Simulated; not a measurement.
# Timings for Si11AsN16H: PBE, HSE06 and more

The system is a supercell of composition Si11AsN16H. A run at the HSE06 level (29 atoms, 1×1×1 shifted k mesh) took 11 s, on 8 threads of an Arm Neoverse V2, building on an earlier run. Every run below took under a minute.

Cell: 29 atoms, edges of 7.663, 7.663 and 5.852 Å, angles of 90°, 90° and 120°, 10.26 Å³ per atom. Single points with forces, run with an electronic-structure code. Settings: a 1×1×1 shifted k mesh; no spin polarisation. Hardware for each run: 8 threads of an Arm Neoverse V2.
- LDA (plane waves to 420 eV with PAW (an earlier set)): 1.9 s; gap 3.79 eV, largest force 0.319 eV/Å
- PBE (plane waves to 550 eV with PAW (an earlier set)): 1.8 s; gap 3.89 eV, largest force 0.012 eV/Å
- r²SCAN (plane waves to 500 eV with PAW (an earlier set)): 2.6 s; gap 4.32 eV, largest force 0.619 eV/Å
- HSE06 (plane waves to 420 eV with PAW (an earlier set); started from an earlier run; also populations and analysis of states): 11 s; gap 5.14 eV, largest force 0.723 eV/Å

No ratio to PBE is drawn for r²SCAN or HSE06, since the runs differ in settings. The gap is 1.35 eV wider with HSE06 than with LDA.

The HSE06 run was launched with `dft run input.yaml --threads 8 --pin off --max-ram 18841MiB --backend cpu --events-out ev --progress --plain --runs-dir out`.

Each time is the wall time of a single run on a shared host, where other jobs can slow it. The program was a development build of December 2026, and later builds may differ in speed. Gaps lie between the cell's highest filled and lowest empty level on the k mesh. The 1×1×1 mesh is coarse, and a denser one would cost more. The results hold for the settings shown, and need not be converged.
